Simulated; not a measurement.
# What PBE and CCSD(T) cost for H3F

H3F (SMILES F.[H][H]) has 4 atoms, and is taken here as neutral and with spin multiplicity 1. A run at the CCSD(T)/def2-QZVPPD level (165 basis functions) needed 7.0 s, on 2 threads of an AMD EPYC 7R43 (Zen 3).

Neighbour distances: F–H 0.92 Å, H–H 0.75 Å. No bond of normal length joins HF and H2, which come within 2.65 Å. Single points, computed with an electronic-structure code. Each one ran with 2 threads of an AMD EPYC 7R43 (Zen 3).

| Method | Basis | Energy (hartree) | Correlation energy (hartree) | Wall time | Notes |
| --- | --- | --- | --- | --- | --- |
| BLYP-D4 | def2-TZVPPD (91 functions) | −101.65498 | – | 0.50 s |  |
| PBE-D4 | def2-TZVPPD (91 functions) | −101.56376 | – | 0.40 s |  |
| B97M-V | def2-TZVPPD (91 functions) | −101.62598 | – | 1.2 s |  |
| r²SCAN-D4 | def2-TZVPPD (91 functions) | −101.62062 | – | 0.75 s |  |
| HF | STO-3G (8 functions) | −99.68762 | – | 0.10 s |  |
| B3LYP-D4 | def2-TZVPPD (91 functions) | −101.67591 | – | 0.50 s |  |
| HSE06-D4 | def2-TZVPPD (91 functions) | −101.56103 | – | 0.50 s |  |
| ωB97M-V | def2-TZVPPD (91 functions) | −101.62547 | – | 1.2 s |  |
| B2PLYP | def2-TZVPPD (91 functions) | −101.61083 | – | 0.70 s | 1 frozen orbital |
| CCSD(T) | def2-TZVPPD (91 functions) | −101.52126 | −0.32211 | 1.2 s | 1 frozen orbital |
| CCSD(T) | def2-QZVPPD (165 functions) | −101.55008 | −0.34637 | 7.0 s | 1 frozen orbital |

At the same numerical settings on the same kind of machine, ωB97M-V/def2-TZVPPD took about as long as B97M-V/def2-TZVPPD, and CCSD(T)/def2-TZVPPD about as long. No ratio to B97M-V/def2-TZVPPD is drawn for the other higher levels, because of different settings or a very short run.

The CCSD(T)/def2-QZVPPD run was launched with `dft run in.yaml --threads 2 --pin off --events-out ev --progress --plain --max-ram 5222MiB`.

Each time is the wall time of a single run on a host shared with other jobs, which makes it rough. The program was a development build of December 2026, and later builds may differ in speed. Unless noted, its times include a search for a lower state from other starts. The results hold for the settings shown, and need not be converged.
